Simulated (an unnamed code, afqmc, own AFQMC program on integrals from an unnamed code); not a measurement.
# The cost of calculations on Ge2Si2H8

Ge2Si2H8 has 12 atoms, and is taken here as neutral and with spin multiplicity 1. A run at the CCSD(T)/def2-TZVPP level (292 basis functions) needed 6.0 s in the unnamed code, on one NVIDIA H100 GPU and 1 thread of an AMD EPYC 7R13 (Zen 3).

Neighbour distances: Ge–Si 2.42 Å, Ge–H 1.54 Å, Si–H 1.50 Å. Single points, computed with the unnamed code. Each run used one NVIDIA H100 GPU and 1 thread of an AMD EPYC 7R13 (Zen 3).

| Method | Basis | Energy (hartree) | Correlation energy (hartree) | Wall time | Notes |
| --- | --- | --- | --- | --- | --- |
| PBE | def2-TZVP (218 functions) | −4736.87999 | – | 4.7 s | unrestricted |
| r²SCAN | def2-TZVP (218 functions) | −4737.75097 | – | 5.0 s | unrestricted |
| HF | def2-SVP (140 functions) | −4732.54134 | – | 3.1 s | unrestricted |
| B3LYP | def2-TZVP (218 functions) | −4737.96104 | – | 4.8 s | unrestricted |
| PBE0 | def2-TZVP (218 functions) | −4737.05442 | – | 9.5 s | unrestricted |
| ωB97M-V | def2-TZVP (218 functions) | −4737.51966 | – | 10 s | unrestricted |
| B2PLYP | def2-TZVP (218 functions) | −4736.72968 | – | 4.8 s | 38 frozen orbitals; unrestricted |
| MP2 | def2-QZVPP (558 functions) | −4733.89048 | −0.51552 | 8.5 s | 38 frozen orbitals |
| CCSD(T) | def2-TZVPP (292 functions) | −4733.85341 | −0.57930 | 6.0 s | 38 frozen orbitals |

No ratio to PBE/def2-TZVP is drawn for the higher levels, because of different settings or searches for a lower state.

The geometry is the same as above. Single point, computed with afqmc (an in-house AFQMC program). Settings: def2-SVP (140 functions); 24 correlated electrons; integrals made beforehand; AFQMC/HF (phaseless, with the HF trial state; statistical error 1.37 millihartree) on one NVIDIA H100 GPU and 2 threads of an AMD EPYC 7R13 (Zen 3). Result: energy −4733.02568 hartree.

The CCSD(T)/def2-TZVPP run was launched with `dft run in.yaml --threads 1 --pin off --events-out ev --progress --plain --max-ram 16896MiB --backend cuda --devices 0, --max-vram 18GiB`.

Each time is the wall time of a single run on a shared host, where other jobs can slow it. Other jobs may have used the GPU too. The times of the unnamed code are those of a development build of December 2026. Unless noted, its times include a search for a lower state from other starts. Results belong to these settings; their convergence is not shown here.
